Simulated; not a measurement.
# How long does HSE06 take for CuB63N64?

The system is a supercell of composition CuB63N64 with a charge of −1 per cell. A run at the HSE06 level (128 atoms, 1×1×1 shifted k mesh) took 71 s, on one NVIDIA H100 GPU and 4 threads of an AMD EPYC 7R13 (Zen 3), building on an earlier run. Every run below took under five minutes.

Cell: 128 atoms, edges of 9.953, 9.953 and 12.991 Å, angles of 90°, 90° and 120°, 8.71 Å³ per atom. Single points with forces, computed with an electronic-structure code. Settings: spin-polarised; total moment held. Hardware for each run: one NVIDIA H100 GPU and 4 threads of an AMD EPYC 7R13 (Zen 3).
- PBE (plane waves to 420 eV with PAW (an earlier set); 2×2×2 shifted mesh; started from an earlier run; also populations, field gradients and analysis of states): 27 s; gap 0.13 eV, largest force 0.067 eV/Å, net moment 1.00 μB
- r²SCAN (plane waves to 500 eV with PAW (an earlier set); 1×1×1 shifted mesh): 6.9 s; gap 0.53 eV, largest force 0.467 eV/Å, net moment 1.00 μB
- HSE06 (plane waves to 420 eV with PAW (an earlier set); 1×1×1 shifted mesh; started from an earlier run; also populations, field gradients and analysis of states): 71 s; gap 2.09 eV, largest force 0.908 eV/Å, net moment 1.00 μB

No ratio to PBE is drawn for r²SCAN or HSE06, since the runs differ in settings.

Times are wall-clock times, each measured once on a host shared with other jobs, which makes it rough. Other jobs may have used the GPU too. The times of the program are those of a development build of December 2026. With spin, its times can include a search for a lower state. Gaps lie between the cell's highest filled and lowest empty level on the k mesh. The 1×1×1 mesh is coarse, and a denser one would cost more. The results hold for the settings shown, and need not be converged.
